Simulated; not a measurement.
# C7H16: results and run times by method

C7H16 has 23 atoms, and is taken here with a charge of +1 and with spin multiplicity 2. A run at the RPA@PBE/cc-pVDZ level (178 basis functions) finished in 92 s, on 1 thread of an Intel Xeon Platinum 8259CL (Cascade Lake). Every run below took under five minutes.

Neighbour distances: C–C 1.52 Å, C–H 1.09 to 1.10 Å. Single point, run with an electronic-structure code. Settings: cc-pVDZ (178 functions); unrestricted. RPA@PBE (7 frozen orbitals) took 92 s on 1 thread of an Intel Xeon Platinum 8259CL (Cascade Lake). Result: energy −275.69588 hartree, correlation energy −1.73242 hartree.

Another geometry was used too. Neighbour distances: C–C 1.54 to 1.55 Å, C–H 1.09 Å. Single point, run with an electronic-structure code. Settings: STO-3G (51 functions); unrestricted. HF took 2.4 s on 1 thread of an Arm Neoverse V1. Result: energy −270.85631 hartree.

The RPA@PBE/cc-pVDZ run was launched with `dft run molecule.yaml --threads 1 --pin off --max-ram 3480MiB --events-out events.jsonl --progress --plain --runs-dir runs`.

Each time is the wall time of a single run on a shared host, where other jobs can slow it. The program was a development build of December 2026, and later builds may differ in speed. Unless noted, its times include a search for a lower state from other starts. The results hold for the settings shown, and need not be converged.
